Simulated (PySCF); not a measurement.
# The cost of calculations on C3HF2NO4S

C3HF2NO4S (SMILES N#CC1OS(=O)(=O)OC1(F)F) has 12 atoms, and is taken here as neutral and with spin multiplicity 1. A TDDFT calculation at the PBE0/def2-SVPD level (253 basis functions) finished in 69 s in PySCF, on 1 thread of an Arm Neoverse V2.

Neighbour distances include: S–O 1.40 to 1.65 Å, C–F 1.35 Å, C–O 1.34 to 1.40 Å, C–N 1.14 Å. TDDFT calculations with polarisability, run with PySCF 2.14.0 (with in-house routines). Settings: density fitting. Each run used 1 thread of an Arm Neoverse V2.
- KT2 (pcSseg-0, 105 functions; 1 singlet; Tamm–Dancoff): 16 s; lowest singlet excitation 6.53 eV, HOMO–LUMO gap 6.46 eV
- KT3 (MINI, 60 functions; 6 singlets and 5 triplets; Tamm–Dancoff): 12 s; lowest singlet excitation 5.87 eV, HOMO–LUMO gap 5.84 eV
- PBE0 (def2-SVPD, 253 functions; 6 singlets and 2 triplets): 69 s; lowest singlet excitation 7.27 eV, HOMO–LUMO gap 9.19 eV

No ratio to KT2/pcSseg-0 is drawn for PBE0/def2-SVPD, since the runs differ in settings.

Times are wall-clock times, each measured once on a shared host, where other jobs can slow it. The results hold for the settings shown, and need not be converged.
